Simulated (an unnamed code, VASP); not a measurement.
How long does r²SCAN take for Al6Si6?

The system is an interface cell of composition Al6Si6. A relaxation of the atoms and part of the cell at the r²SCAN level (12 atoms, 9×9×2 k mesh) finished in 2.2 min in the unnamed code, on 8 threads of an Arm Neoverse N1.

Cell: 12 atoms, edges of 3.820, 3.820 and 15.063 Å, angles of 90°. Single point with forces, stress and fields on a grid, run with VASP 6.6.1. Settings: plane waves to 400 eV with PAW (Al, Si); a 9×9×2 k mesh; no spin polarisation; LDA. Result: no gap.

Another structure of this composition, at the start: 12 atoms, edges of 3.849, 3.849 and 14.737 Å, angles of 90°. Relaxation of the atoms and part of the cell, run with the unnamed code. Further output: populations and fields on a grid. Settings: plane waves to 500 eV with PAW; a 9×9×2 k mesh; no spin polarisation. r²SCAN took 2.2 min on 8 threads of an Arm Neoverse N1. Result: no gap.

The r²SCAN run was launched with:
    dft run input.yaml --threads 8 --pin off --max-ram 20480MiB --backend cpu --events-out ev --progress --plain --runs-dir out

Times are wall-clock times, each measured once on a shared host, where other jobs can slow it. The unnamed code was a development build of December 2026, and later builds may differ in speed. Results belong to these settings; their convergence is not shown here.
